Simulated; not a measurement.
PtS2: results and run times by method

PtS2 has 3 atoms, and is taken here with a charge of −1 and with spin multiplicity 2. A run at the CCSD(T)/def2-TZVPPD level (161 basis functions) took 53 s, on 4 threads of an Arm Neoverse V1, building on an earlier run. Every run below took under a minute.

Neighbour distances: Pt–S 2.18 to 2.51 Å, S–S 2.07 Å. Single points, run with an electronic-structure code. Settings: unrestricted; no search from other starts; core potential; started from an earlier run. Each one ran with 4 threads of an Arm Neoverse V1.

Method     Basis                        Energy (hartree)  Correlation energy (hartree)  Wall time  Notes
PBE-D4     def2-TZVPD (135 functions)   −915.54387        –                             7.0 s      also forces
r²SCAN-D4  def2-TZVPD (135 functions)   −915.82436        –                             17 s
HSE06-D4   def2-TZVPD (135 functions)   −915.52440        –                             6.5 s
PBE0-D4    def2-TZVPD (135 functions)   −915.53881        –                             5.5 s
PBE-QIDH   def2-TZVPD (135 functions)   −915.17574        –                             6.0 s      10 frozen orbitals
CCSD(T)    def2-TZVPPD (161 functions)  −914.53497        −0.99768                      53 s       10 frozen orbitals

No ratio to PBE-D4/def2-TZVPD is drawn for the higher levels, since the runs differ in settings. The highest filled level lies above zero in at least one run, where the extra charge is then held only by the finite basis. ⟨S²⟩ of the unrestricted determinant reaches 0.94, against 0.75 for a pure spin state.

The CCSD(T)/def2-TZVPPD run was launched with:
    dft run in.yaml --threads 4 --pin off --events-out ev --progress --plain --max-ram 3916MiB

Each time is the wall time of a single run on a shared host, where other jobs can slow it. The program was a development build of December 2026, and later builds may differ in speed. Results belong to these settings; their convergence is not shown here.
